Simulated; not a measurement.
# The cost of calculations on BeBr2

The system is a crystal of composition BeBr2. A run at the HSE06 level (6 atoms, 2×2×4 k mesh) took 12 s, on 4 threads of an Arm Neoverse V1. Every run below took under a minute.

Cell: 6 atoms, space group P4_2/mnm, edges of 6.739, 6.739 and 3.332 Å, angles of 90°, 25.22 Å³ per atom. Single points with forces and stress, computed with an electronic-structure code. Settings: plane waves to 420 eV with PAW; no spin polarisation. Hardware for each run: 4 threads of an Arm Neoverse V1.

| Method | k mesh | Gap (eV) | Pressure (GPa) | Largest force (eV/Å) | Wall time |
| --- | --- | --- | --- | --- | --- |
| PBE | 4×4×6 | 3.95 | 0.6 | 0.007 | 1.6 s |
| HSE06 | 2×2×4 | 5.06 | −0.1 | 0.127 | 12 s |

No ratio is drawn from the two times, since the runs differ in settings.

Starting cell: 6 atoms, space group P4_2/mnm, edges of 6.332, 6.332 and 3.346 Å, angles of 90°, 22.36 Å³ per atom. Relaxation of cell and atoms, run with an electronic-structure code. Settings: plane waves to 500 eV with PAW; a 4×4×8 k mesh; no spin polarisation. r²SCAN+rVV10 took 48 s on 2 threads of an Arm Neoverse V2. Result: relaxed volume 23.25 Å³/atom, gap 4.79 eV.

The HSE06 run was launched with `dft run input.yaml --threads 4 --pin off --max-ram 4608MiB --backend cpu --events-out ev --progress --plain --runs-dir out`.

Times are wall-clock times, each measured once on a shared host, where other jobs can slow it. The program was a development build of December 2026, and later builds may differ in speed. Gaps are read on the k mesh, which can miss the band edges. The results hold for the settings shown, and need not be converged.
